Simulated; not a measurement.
# Timings for NaH2: PBE, RPA@PBE and more

NaH2 has 3 atoms, and is taken here as neutral and with spin multiplicity 2. A run at the RPA@PBE/aug-cc-pVTZ level (96 basis functions) needed 3.8 s, on 1 thread of an AMD EPYC 7B13 (Zen 3).

Neighbour distances: Na–H 2.07 Å. Single points, computed with an electronic-structure code. Settings: aug-cc-pVTZ (96 functions); unrestricted. Each one ran with 1 thread of an AMD EPYC 7B13 (Zen 3).

| Method | Energy (hartree) | Correlation energy (hartree) | Wall time | Notes |
| --- | --- | --- | --- | --- |
| PBE | −163.25279 | – | 3.1 s |  |
| B97M-V | −163.34033 | – | 9.5 s |  |
| r²SCAN | −163.34006 | – | 8.0 s | also forces |
| HF | −162.88661 | – | 1.1 s |  |
| B3LYP | −163.39333 | – | 1.9 s |  |
| PBE0 | −163.26017 | – | 2.2 s | also forces |
| ωB97X-V | −163.31808 | – | 11 s |  |
| B2PLYP | −163.23933 | – | 2.9 s | 5 frozen orbitals |
| RPA@PBE | −163.00380 | −0.13939 | 3.8 s | 5 frozen orbitals |

No ratio to PBE is drawn for the higher levels, because of different settings or searches for a lower state. ⟨S²⟩ of the unrestricted determinant reaches 1.03, against 0.75 for a pure spin state.

The RPA@PBE run was launched with `dft run in.yaml --threads 1 --pin off --events-out ev --progress --plain --max-ram 2393MiB`.

Each time is the wall time of a single run on a host shared with other jobs, which makes it rough. The times of the program are those of a development build of December 2026. Unless noted, its times include a search for a lower state from other starts. The results hold for the settings shown, and need not be converged.
